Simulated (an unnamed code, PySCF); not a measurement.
# C4H11BOSi at 4 levels of theory: results, times and hardware

C4H11BOSi (SMILES [SiH3]OB1CCCC1) has 18 atoms, and is taken here as neutral and with spin multiplicity 1. A run at the CCSD(T)/def2-SVP level (157 basis functions) took 41 s in the unnamed code, on 4 threads of an Arm Neoverse V1.

Neighbour distances include: Si–O 1.65 Å, B–O 1.35 Å, C–C 1.54 Å, B–C 1.58 Å. Single points, computed with the unnamed code. Each one ran with 4 threads of an Arm Neoverse V1.
- MP2 (def2-TZVPP, 382 functions; 11 frozen orbitals): 12 s; energy −547.70350 hartree, correlation energy −1.13603 hartree
- CCSD(T) (def2-SVP, 157 functions; 11 frozen orbitals): 41 s; energy −547.20465 hartree, correlation energy −1.02939 hartree

No cost ratio is given, since the runs differ in settings.

Another geometry was used too. Neighbour distances include: Si–O 1.61 Å, B–O 1.32 Å, C–C 1.53 to 1.54 Å, B–C 1.60 Å. NMR calculation with field gradients, run with PySCF 2.14.0 (with in-house routines). Settings: pcSseg-1 (181 functions); density fitting; PBE0. Result: mean C shielding 161.0 ppm, mean H shielding 29.39 ppm, HOMO–LUMO gap 7.59 eV.

Another geometry was used too. Neighbour distances include: Si–O 1.60 Å, B–O 1.31 Å, C–C 1.53 to 1.54 Å, B–C 1.60 Å. Single point, run with the unnamed code. Settings: def2-SVP (157 functions); no search from other starts. r²SCAN-D4 took 1.9 s on 4 threads of an Arm Neoverse V1. Result: energy −548.23215 hartree.

The CCSD(T)/def2-SVP run was launched with `dft run input.yaml --threads 4 --pin off --max-ram 7830MiB --events-out events.jsonl --progress --plain --runs-dir runs`.

Each time is the wall time of a single run on a shared host, where other jobs can slow it. The times of the unnamed code are those of a development build of December 2026. Unless noted, its times include a search for a lower state from other starts. Results belong to these settings; their convergence is not shown here.
